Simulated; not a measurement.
# How long does r²SCAN take for BSiH2F3?

BSiH2F3 has 7 atoms, and is taken here as neutral and with spin multiplicity 1. A run at the r²SCAN-D4/def2-SVP level (84 basis functions) took 1.4 s, on 1 thread of an Intel Xeon 6975P-C (Granite Rapids). Every run below took under ten seconds.

Neighbour distances: Si–F 1.67 Å, B–F 1.31 to 1.32 Å, Si–H 1.48 Å, B–H 1.17 Å. No bond of normal length joins BHF2 and SiHF, which come within 2.13 Å. Single points, computed with an electronic-structure code. Each run used 1 thread of an Intel Xeon 6975P-C (Granite Rapids).
- r²SCAN-D4 (def2-SVP, 84 functions; no search from other starts): 1.4 s; energy −614.65170 hartree, HOMO–LUMO gap 2.75 eV
- HF (STO-3G, 31 functions): 0.16 s; energy −605.32054 hartree

No ratio is drawn from the two times, since the runs differ in settings.

The r²SCAN-D4/def2-SVP run was launched with `dft run input.yaml --threads 1 --pin off --max-ram 2610MiB --events-out events.jsonl --progress --plain --runs-dir runs`.

Each time is the wall time of a single run on a shared host, where other jobs can slow it. The program was a development build of December 2026, and later builds may differ in speed. Unless noted, its times include a search for a lower state from other starts. Results belong to these settings; their convergence is not shown here.
